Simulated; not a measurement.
# MgCu3: results and run times by method

The system is a crystal of composition MgCu3. A relaxation of cell and atoms at the r²SCAN level (4 atoms, 6×6×4 k mesh) took 64 s, on 1 thread of a virtual AMD Turin (Zen 5). Every run below took under five minutes.

Starting cell: 4 atoms, space group P6/mmm, edges of 3.865, 3.865 and 4.079 Å, angles of 90°, 90° and 120°, 13.19 Å³ per atom. Relaxations of cell and atoms, run with an electronic-structure code. Settings: a 6×6×4 k mesh; no spin polarisation.

| Method | Basis | Relaxed volume (Å³/atom) | Gap (eV) | Wall time | Hardware |
| --- | --- | --- | --- | --- | --- |
| PBE | PAW, 420 eV | 20.97 | none | 42 s | 1 thread, Arm Neoverse V2 |
| r²SCAN | PAW, 500 eV | 19.88 | none | 64 s | 1 thread, virtual AMD Turin (Zen 5) |

No ratio is drawn from the two times, since the runs differ in hardware and settings.

The r²SCAN run was launched with `dft run input.yaml --threads 1 --pin off --max-ram 3072MiB --backend cpu --events-out ev --progress --plain --runs-dir out`.

Times are wall-clock times, each measured once on a shared host, where other jobs can slow it. The program was a development build of December 2026, and later builds may differ in speed. Results belong to these settings; their convergence is not shown here.
